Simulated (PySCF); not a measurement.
# C2H6BNSi at 5 levels of theory: results, times and hardware

C2H6BNSi (SMILES NBC#C[SiH3]) has 11 atoms, and is taken here as neutral and with spin multiplicity 1. An NMR calculation at the B3LYP/pcSseg-2 level (271 basis functions) needed 29 s in PySCF, on 1 thread of an Arm Neoverse V2. Every run below took under a minute.

Neighbour distances include: Si–C 1.83 Å, B–N 1.39 Å, C–C 1.23 Å, B–C 1.53 Å. NMR calculations, computed with PySCF 2.14.0 (with in-house routines). Settings: pcSseg-2 (271 functions); density fitting. Each run used 1 thread of an Arm Neoverse V2.
- OPBE: 33 s; mean C shielding 68.2 ppm, mean H shielding 26.82 ppm, HOMO–LUMO gap 4.60 eV
- PBE: 32 s; mean C shielding 59.6 ppm, mean H shielding 26.77 ppm, HOMO–LUMO gap 4.53 eV
- B3LYP: 29 s; mean C shielding 59.9 ppm, mean H shielding 27.15 ppm, HOMO–LUMO gap 6.19 eV
- PBE0: 25 s; mean C shielding 63.3 ppm, mean H shielding 26.94 ppm, HOMO–LUMO gap 6.60 eV
- mPW1PW91: 25 s; mean C shielding 62.9 ppm, mean H shielding 27.01 ppm, HOMO–LUMO gap 6.62 eV

At the same numerical settings on the same kind of machine, PBE0 took about 0.78 times as long as PBE. A ratio under one can come from fewer iterations or a quieter host.

Each time is the wall time of a single run on a host shared with other jobs, which makes it rough. The results hold for the settings shown, and need not be converged.
